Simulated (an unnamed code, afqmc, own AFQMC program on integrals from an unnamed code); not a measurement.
# How long does AFQMC/HF take for AlSiH2?

AlSiH2 has 4 atoms, and is taken here as neutral and with spin multiplicity 2. A run at the AFQMC/HF/cc-pVTZ level (96 basis functions) finished in 27 s in afqmc, on one NVIDIA H100 GPU and 2 threads of an AMD EPYC 7R13 (Zen 3), building on an earlier run.

Neighbour distances: Al–Si 2.41 Å, Al–H 1.58 Å. Single points, computed with the unnamed code.

| Method | Basis | Energy (hartree) | Correlation energy (hartree) | Dipole (D) | Hardware | Notes |
| --- | --- | --- | --- | --- | --- | --- |
| PBE | cc-pVTZ (96 functions) | −532.73675 | – | – | 1 × NVIDIA H100 + 2 threads, AMD EPYC 7R13 (Zen 3) | unrestricted |
| B97M-V | cc-pVTZ (96 functions) | −532.90363 | – | – | 1 × NVIDIA H100 + 2 threads, AMD EPYC 7R13 (Zen 3) | unrestricted |
| r²SCAN | cc-pVTZ (96 functions) | −532.97073 | – | 0.06 | 1 × NVIDIA H100 + 2 threads, AMD EPYC 7R13 (Zen 3) | unrestricted; also forces |
| HF | cc-pVTZ (96 functions) | −531.95020 | – | – | 1 thread, AMD EPYC 7R13 (Zen 3) | unrestricted |
| B3LYP | cc-pVTZ (96 functions) | −533.07393 | – | – | 1 × NVIDIA H100 + 2 threads, AMD EPYC 7R13 (Zen 3) | unrestricted |
| PBE0 | cc-pVTZ (96 functions) | −532.78916 | – | 0.03 | 1 × NVIDIA H100 + 2 threads, AMD EPYC 7R13 (Zen 3) | unrestricted; also forces |
| ωB97M-V | cc-pVTZ (96 functions) | −532.98436 | – | 0.23 | 1 × NVIDIA H100 + 2 threads, AMD EPYC 7R13 (Zen 3) | unrestricted; also forces |
| B2PLYP | cc-pVTZ (96 functions) | −532.78701 | – | – | 1 × NVIDIA H100 + 2 threads, AMD EPYC 7R13 (Zen 3) | 10 frozen orbitals; unrestricted |
| RPA@PBE | cc-pVTZ (96 functions) | −532.26865 | −0.34781 | – | 1 × NVIDIA H100 + 2 threads, AMD EPYC 7R13 (Zen 3) | 10 frozen orbitals; unrestricted |
| CCSD(T) | def2-TZVPP (112 functions) | −532.13384 | −0.19170 | – | 1 × NVIDIA H100 + 2 threads, AMD EPYC 7R13 (Zen 3) | 10 frozen orbitals; unrestricted |
| CCSD(T) | def2-QZVPP (200 functions) | −532.15841 | −0.20087 | – | 4 threads, Arm Neoverse V2 | 10 frozen orbitals; unrestricted |
| CCSDT | 6-31G (30 functions) | −531.94448 | −0.09083 | – | 1 thread, Arm Neoverse V1 | 10 frozen orbitals; restricted open-shell; also forces |
| CCSDT(Q) | 6-31G (30 functions) | −531.94456 | −0.09091 | – | 1 thread, Arm Neoverse V1 | 10 frozen orbitals; restricted open-shell |
| CCSDTQ | 6-31G (30 functions) | −531.94459 | −0.09094 | – | 1 thread, Arm Neoverse V1 | 10 frozen orbitals; restricted open-shell |

No ratio to PBE/cc-pVTZ is drawn for the higher levels, because of different hardware or settings or searches for a lower state. ⟨S²⟩ of the unrestricted determinant reaches 1.35, against 0.75 for a pure spin state. The T1 diagnostic reaches 0.098, so coupled cluster is less dependable here than usual. A busy host probably lengthened the run of PBE/cc-pVTZ.

Another geometry was used too. Neighbour distances: Al–Si 2.45 Å, Al–H 1.59 Å. Single points, run with afqmc (an in-house AFQMC program). Settings: unrestricted; 9 correlated electrons; integrals made beforehand.

| Method | Basis | Energy (hartree) | Wall time | Hardware | Notes |
| --- | --- | --- | --- | --- | --- |
| AFQMC/HF | cc-pVDZ (46 functions) | −532.09300 | 3.3 min | 1 thread, Intel Xeon Platinum 8375C (Ice Lake) | phaseless, with the HF trial state; statistical error 1.55 millihartree |
| AFQMC/HF | cc-pVTZ (96 functions) | −532.14070 | 27 s | 1 × NVIDIA H100 + 2 threads, AMD EPYC 7R13 (Zen 3) | phaseless, with the HF trial state; statistical error 0.85 millihartree |

No cost ratio is given, since the runs differ in hardware and settings.

The AFQMC/HF/cc-pVTZ run was launched with `afqmc ham --method phaseless --trial hf --walkers 800 --populations 10 --least-time 40 --time-step 0.005 --steps-per-block 20 --equilibration-blocks 112 --max-blocks 4000 --target-error 0.0009000000000000001 --factor-cut 1e-05 --start spin_pure --seed 6455 --taylor-order 6`.

Times are wall-clock times, each measured once on a host shared with other jobs, which makes it rough. Other jobs may have used the GPU too. The unnamed code was a development build of December 2026. Results belong to these settings; their convergence is not shown here.
